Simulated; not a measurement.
# What PBE and r²SCAN cost for BaCd3Se4

The system is a crystal of composition BaCd3Se4. A run at the r²SCAN level (8 atoms, 4×4×4 k mesh) needed 13 s, on 1 thread of an AMD EPYC 9R45 (Zen 5). Every run below took under a minute.

Cell: 8 atoms, space group P-43m, edges of 6.474 Å, angles of 90°, 33.92 Å³ per atom. Single points with forces and stress, computed with an electronic-structure code. Settings: no spin polarisation. Hardware for each run: 1 thread of an AMD EPYC 9R45 (Zen 5).
- PBE (plane waves to 420 eV with PAW; 2×2×2 mesh): 2.2 s; gap 0.75 eV, pressure 0.0 GPa, largest force 0.039 eV/Å
- r²SCAN (plane waves to 500 eV with PAW; 4×4×4 mesh): 13 s; gap 1.15 eV, pressure −1.0 GPa, largest force 0.079 eV/Å

No cost ratio is given, since the runs differ in settings.

The r²SCAN run was launched with `dft run input.yaml --threads 1 --pin off --max-ram 2560MiB --backend cpu --events-out ev --progress --plain --runs-dir out`.

Times are wall-clock times, each measured once on a shared host, where other jobs can slow it. The program was a development build of December 2026, and later builds may differ in speed. Gaps are read on the k mesh, which can miss the band edges. The results hold for the settings shown, and need not be converged.
